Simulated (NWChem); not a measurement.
# How long does B3LYP take for C3H3BN?

C3H3BN (SMILES C#C[BH2-]C#N) has 8 atoms, and is taken here with a charge of −1 and with spin multiplicity 1. A run at the B3LYP/6-31G* level (81 basis functions) took 38 s in NWChem, on 1 thread of an Intel Xeon 6975P-C (Granite Rapids). Every run below took under a minute.

Neighbour distances include: C–N 1.16 Å, C–C 1.20 Å, B–C 1.56 to 1.57 Å, C–H 1.06 Å. Single points with forces, computed with NWChem 7.3.0. Hardware for each run: 1 thread of an Intel Xeon 6975P-C (Granite Rapids).

| Method | Basis | Energy (hartree) | HOMO–LUMO gap (eV) | Wall time | Notes |
| --- | --- | --- | --- | --- | --- |
| HF | 3-21G (51 functions) | −193.38318 | 15.56 | 3.9 s |  |
| B3LYP | 6-31G* (81 functions) | −195.72112 | – | 38 s | Cartesian functions |

No cost ratio is given, since the runs differ in settings.

The B3LYP/6-31G* run was launched with `nwchem input.nw > input.out`.

Each time is the wall time of a single run on a shared host, where other jobs can slow it. The results hold for the settings shown, and need not be converged.
